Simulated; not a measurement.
# The cost of calculations on CHSi

CHSi (SMILES [C-]#[SiH]) has 3 atoms, and is taken here with a charge of −1 and with spin multiplicity 1. A run at the CCSD(T)/def2-TZVPPD level (102 basis functions) finished in 7.5 s, on 2 threads of an Arm Neoverse V2.

Neighbour distances: Si–C 1.67 Å, Si–H 1.55 Å. The geometry need not be a minimum. Single points with forces, run with an electronic-structure code. Settings: def2-TZVPPD (102 functions). Each one ran with 2 threads of an Arm Neoverse V2.

| Method | Energy (hartree) | Correlation energy (hartree) | HOMO–LUMO gap (eV) | Wall time | Notes |
| --- | --- | --- | --- | --- | --- |
| PBE-D4 | −327.86677 | – | – | 0.70 s |  |
| r²SCAN-D4 | −328.00494 | – | – | 1.4 s |  |
| PBE0-D4 | −327.87816 | – | 4.21 | 0.75 s |  |
| ωB97M-V | −328.00990 | – | – | 2.8 s |  |
| CCSD(T) | −327.53071 | −0.34550 | – | 7.5 s | 6 frozen orbitals |

At the same numerical settings on the same kind of machine, ωB97M-V took about 1.9 times as long as r²SCAN-D4, and CCSD(T) about 5.2 times. No ratio to r²SCAN-D4 is drawn for PBE0-D4, because of a very short run.

The CCSD(T) run was launched with `dft run in.yaml --threads 2 --pin off --events-out ev --progress --plain --max-ram 3481MiB`.

Times are wall-clock times, each measured once on a host shared with other jobs, which makes it rough. The times of the program are those of a development build of December 2026. Unless noted, its times include a search for a lower state from other starts. Results belong to these settings; their convergence is not shown here.
